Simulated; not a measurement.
Timings for SrMgO2: PBE, G₀W₀@PBE and more

The system is a crystal of composition SrMgO2. A run at the G₀W₀@PBE level (4 atoms, 6×6×6 k mesh) took 4.3 min, on 2 threads of an Intel Xeon 6975P-C (Granite Rapids). Every run below took under five minutes.

Cell: 4 atoms, space group R-3m, edges of 5.809 Å, angles of 33.1°, 13.03 Å³ per atom. Single points, run with an electronic-structure code. Settings: no spin polarisation.

Method    Basis        k mesh    Gap (eV)  Pressure (GPa)  Largest force (eV/Å)  Wall time  Hardware                                        Notes
PBE       PAW, 420 eV  10×10×10  3.64      3.0             0.053                 2.5 s      2 threads, Intel Xeon 6975P-C (Granite Rapids)  also forces, stress and bands on a path
r²SCAN    PAW, 500 eV  6×6×6     4.19      0.0             0.000                 1.9 s      4 threads, Arm Neoverse V1                      also forces and stress
HSE06     PAW, 420 eV  6×6×6     5.20      −0.6            0.088                 52 s       2 threads, Intel Xeon 6975P-C (Granite Rapids)  also forces, stress and bands on a path
PBE0      PAW, 420 eV  6×6×6     5.92      −0.5            0.092                 54 s       2 threads, Intel Xeon 6975P-C (Granite Rapids)  also forces, stress and bands on a path
G₀W₀@PBE  PAW, 420 eV  6×6×6     5.21      –               –                     4.3 min    2 threads, Intel Xeon 6975P-C (Granite Rapids)  155 empty bands; screening to 120 eV; contour deformation

No ratio to PBE is drawn for the higher levels, since the runs differ in hardware or settings. The 5.21 eV of G₀W₀@PBE is a quasiparticle gap; its starting point has 3.64 eV.

Starting cell: 4 atoms, space group R-3m, edges of 5.843 Å, angles of 33.3°, 13.40 Å³ per atom. Relaxation of cell and atoms, run with an electronic-structure code. Settings: plane waves to 500 eV with PAW; an 8×8×8 k mesh; no spin polarisation. r²SCAN took 9.9 s on 2 threads of an Intel Xeon 6975P-C (Granite Rapids). Result: relaxed volume 13.03 Å³/atom, gap 4.19 eV.

The G₀W₀@PBE run was launched with:
    dft run input.yaml --threads 2 --pin off --max-ram 2211MiB --backend cpu --events-out ev --progress --plain --runs-dir out

Times are wall-clock times, each measured once on a shared host, where other jobs can slow it. The program was a development build of December 2026, and later builds may differ in speed. Gaps are read on the k mesh, which can miss the band edges. The results hold for the settings shown, and need not be converged.
